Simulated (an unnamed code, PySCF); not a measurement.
# What r²SCAN and CCSD(T) cost for C4H8OS

C4H8OS (SMILES CCOC(C)=S) has 14 atoms, and is taken here as neutral and with spin multiplicity 1. A run at the CCSD(T)/def2-SVP level (128 basis functions) finished in 22 s in the unnamed code, on 2 threads of an Intel Xeon at 2.7 GHz.

Neighbour distances: C–S 1.64 Å, C–O 1.33 to 1.44 Å, C–C 1.50 to 1.51 Å, C–H 1.09 to 1.10 Å. Single points, run with the unnamed code. Each run used 2 threads of an Intel Xeon at 2.7 GHz.

| Method | Basis | Energy (hartree) | Correlation energy (hartree) | Wall time | Notes |
| --- | --- | --- | --- | --- | --- |
| MP2 | def2-TZVPP (309 functions) | −629.70528 | −1.08858 | 11 s | 10 frozen orbitals |
| CCSD(T) | def2-SVP (128 functions) | −629.18099 | −0.96483 | 22 s | 10 frozen orbitals |

No ratio is drawn from the two times, since the runs differ in settings.

Another geometry was used too. Neighbour distances: C–S 1.64 Å, C–O 1.32 to 1.43 Å, C–C 1.50 to 1.51 Å, C–H 1.09 to 1.10 Å. Single point with fields on a grid, run with PySCF 2.14.0 (with in-house routines). Settings: ma-def2-TZVP (264 functions); density fitting; ωB97X-D3(BJ). Result: energy −630.86446 hartree, HOMO–LUMO gap 9.68 eV, dipole 2.72 D.

Another geometry was used too. Neighbour distances: C–S 1.63 Å, C–O 1.32 to 1.42 Å, C–C 1.49 to 1.52 Å, C–H 1.09 to 1.10 Å. Single point, computed with the unnamed code. Settings: def2-SVP (128 functions); no search from other starts. r²SCAN-D4 took 2.5 s on 2 threads of an Intel Xeon at 2.7 GHz. Result: energy −630.19556 hartree.

The CCSD(T)/def2-SVP run was launched with `dft run input.yaml --threads 2 --pin off --max-ram 4350MiB --events-out events.jsonl --progress --plain --runs-dir runs`.

Each time is the wall time of a single run on a shared host, where other jobs can slow it. The unnamed code was a development build of December 2026, and later builds may differ in speed. Unless noted, its times include a search for a lower state from other starts. Results belong to these settings; their convergence is not shown here.
